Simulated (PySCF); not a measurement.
C8H13N: results and run times by method

C8H13N (SMILES CCC(=CCC#N)CC) has 22 atoms, and is taken here as neutral and with spin multiplicity 1. A run at the B3LYP/def2-SVP level (191 basis functions) took 15 s in PySCF, on 1 thread of an Arm Neoverse V2.

Neighbour distances: C–N 1.14 Å, C–C 1.33 to 1.53 Å, C–H 1.08 to 1.09 Å. Single point, computed with PySCF 2.14.0 (with in-house routines). Settings: def2-SVP (191 functions); density fitting. B3LYP took 15 s on 1 thread of an Arm Neoverse V2. Result: energy −367.12961 hartree, HOMO–LUMO gap 6.93 eV, dipole 3.85 D.

The geometry is the same as above. NMR calculation, run with PySCF 2.14.0 (with in-house routines). Settings: 6-31G* (152 functions); density fitting. KT3 took 32 s on 1 thread of an Arm Neoverse V2. Result: mean C shielding 136.8 ppm, mean H shielding 30.39 ppm, HOMO–LUMO gap 5.28 eV.

Each time is the wall time of a single run on a shared host, where other jobs can slow it. The results hold for the settings shown, and need not be converged.
